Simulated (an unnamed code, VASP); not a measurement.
# How long does r²SCAN take for MgAg2?

The system is a crystal of composition MgAg2. A relaxation of cell and atoms at the r²SCAN level (6 atoms, 6×6×6 k mesh) needed 51 s in the unnamed code, on 1 thread of an Intel Xeon Platinum 8259CL (Cascade Lake).

Starting cell: 6 atoms, space group Fd-3m, edges of 5.132 Å, angles of 60°, 15.93 Å³ per atom. Relaxation of cell and atoms, run with the unnamed code. Settings: plane waves to 500 eV with PAW; a 6×6×6 k mesh; no spin polarisation. r²SCAN took 51 s on 1 thread of an Intel Xeon Platinum 8259CL (Cascade Lake). Result: relaxed volume 19.33 Å³/atom, no gap.

Another cell: 6 atoms, space group Fd-3m, edges of 5.500 Å, angles of 60°, 19.60 Å³ per atom. Single point, run with VASP 6.6.1. Settings: plane waves to 600 eV with PAW (Ag, Mg); an 8×8×8 k mesh; no spin polarisation; LDA, with 1 MPI rank on an Intel Xeon Platinum 8488C (Sapphire Rapids). Result: no gap, pressure −6.4 GPa.

A busy host probably lengthened the run of LDA.

The r²SCAN run was launched with `dft run input.yaml --threads 1 --pin off --max-ram 2560MiB --backend cpu --events-out ev --progress --plain --runs-dir out`.

Times are wall-clock times, each measured once on a shared host, where other jobs can slow it. The times of the unnamed code are those of a development build of December 2026. The results hold for the settings shown, and need not be converged.
